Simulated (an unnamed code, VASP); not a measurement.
# What PBE and PBE0 cost for Si30P

The system is a supercell of composition Si30P. A run at the PBE0 level (31 atoms, 1×1×1 k mesh) finished in 2.9 min in VASP, on one NVIDIA H100 GPU and 1 MPI rank on an AMD EPYC 7R13 (Zen 3).

Cell: 31 atoms, edges of 9.474 Å, angles of 109.5°, 21.12 Å³ per atom. Single points with forces, stress, populations and fields on a grid, run with VASP 6.6.1. Settings: plane waves to 400 eV with PAW (P, Si); a 1×1×1 k mesh; spin-polarised; total moment held.
- PBE: 3.7 min with 1 MPI rank on an AMD EPYC (Zen 3); pressure −2.4 GPa, largest force 0.023 eV/Å, net moment 1.00 μB
- PBE0 (PRECFOCK = Fast): 2.9 min on one NVIDIA H100 GPU and 1 MPI rank on an AMD EPYC 7R13 (Zen 3); pressure −4.6 GPa, largest force 0.356 eV/Å, net moment 1.00 μB

No ratio is drawn from the two times, since the runs differ in hardware and settings. The time of PBE0 includes a first step with PBE, which took 44 s. A busy host probably lengthened the run of PBE0.

Cell: 31 atoms, edges of 9.474 Å, angles of 109.5°, 21.12 Å³ per atom. Its atoms' positions may differ from those above. Single points with forces, run with the unnamed code. Settings: a 1×1×1 shifted k mesh; spin-polarised; total moment held. Hardware for each run: one NVIDIA H100 GPU and 2 threads of an AMD EPYC 7R13 (Zen 3).
- LDA (plane waves to 420 eV with PAW (an earlier set)): gap 0.10 eV, largest force 0.117 eV/Å, net moment 1.00 μB
- r²SCAN (plane waves to 500 eV with PAW (an earlier set)): gap 0.61 eV, largest force 0.222 eV/Å, net moment 1.00 μB

Each step of the PBE0 run was launched with `mpirun -np 1 vasp_gam > vasp.out`.

Each time is the wall time of a single run on a shared host, where other jobs can slow it. Other jobs may have used the GPU too. Gaps lie between the cell's highest filled and lowest empty level on the k mesh. The 1×1×1 mesh is coarse, and a denser one would cost more. Results belong to these settings; their convergence is not shown here.
